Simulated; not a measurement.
# Si2H7Br at 12 levels of theory: results, times and hardware

Si2H7Br has 10 atoms, and is taken here as neutral and with spin multiplicity 1. A run at the CCSD(T)/def2-TZVPP level (230 basis functions) needed 89 s, on 4 threads of an Arm Neoverse V2. Every run below took under five minutes.

Neighbour distances: Si–Br 2.22 Å, Si–H 1.48 to 1.49 Å. No bond of normal length joins SiH4 and SiH3Br, which come within 3.04 Å. The geometry need not be a minimum. Single points, computed with an electronic-structure code. Each one ran with 4 threads of an Arm Neoverse V2.

| Method | Basis | Energy (hartree) | Correlation energy (hartree) | HOMO–LUMO gap (eV) | Wall time | Notes |
| --- | --- | --- | --- | --- | --- | --- |
| LDA | def2-TZVPP (230 functions) | −3151.41318 | – | – | 0.95 s |  |
| PBE-D4 | def2-TZVPP (230 functions) | −3156.67786 | – | – | 1.5 s |  |
| B97M-V | def2-TZVPP (230 functions) | −3156.77078 | – | – | 7.0 s |  |
| r²SCAN-D4 | def2-TZVPP (230 functions) | −3157.30869 | – | – | 3.1 s |  |
| HF | STO-3G (43 functions) | −3119.95930 | – | – | 0.10 s |  |
| B3LYP-D4 | def2-TZVPP (230 functions) | −3157.47680 | – | – | 2.2 s |  |
| PBE0-D4 | def2-TZVPP (230 functions) | −3156.83497 | – | 8.11 | 2.6 s |  |
| ωB97M-V | def2-TZVPP (230 functions) | −3157.16869 | – | – | 7.0 s |  |
| PBE-QIDH | def2-TZVPP (230 functions) | −3156.35412 | – | – | 4.1 s | 19 frozen orbitals |
| MP2 | def2-QZVPP (439 functions) | −3155.36509 | −0.89109 | – | 16 s | 19 frozen orbitals |
| RPA@PBE | def2-TZVPP (230 functions) | −3155.34923 | −0.99451 | – | 3.6 s | 19 frozen orbitals |
| CCSD(T) | def2-TZVPP (230 functions) | −3155.03335 | −0.62744 | – | 89 s | 19 frozen orbitals |

With matching settings and hardware, PBE-QIDH/def2-TZVPP took about 2.7 times as long as PBE-D4/def2-TZVPP, RPA@PBE/def2-TZVPP about 2.4 times and CCSD(T)/def2-TZVPP about 59 times. No ratio to PBE-D4/def2-TZVPP is drawn for MP2/def2-QZVPP, since the runs differ in settings.

The CCSD(T)/def2-TZVPP run was launched with `dft run in.yaml --threads 4 --pin off --events-out ev --progress --plain --max-ram 9574MiB`.

Times are wall-clock times, each measured once on a shared host, where other jobs can slow it. The program was a development build of December 2026, and later builds may differ in speed. Unless noted, its times include a search for a lower state from other starts. Results belong to these settings; their convergence is not shown here.
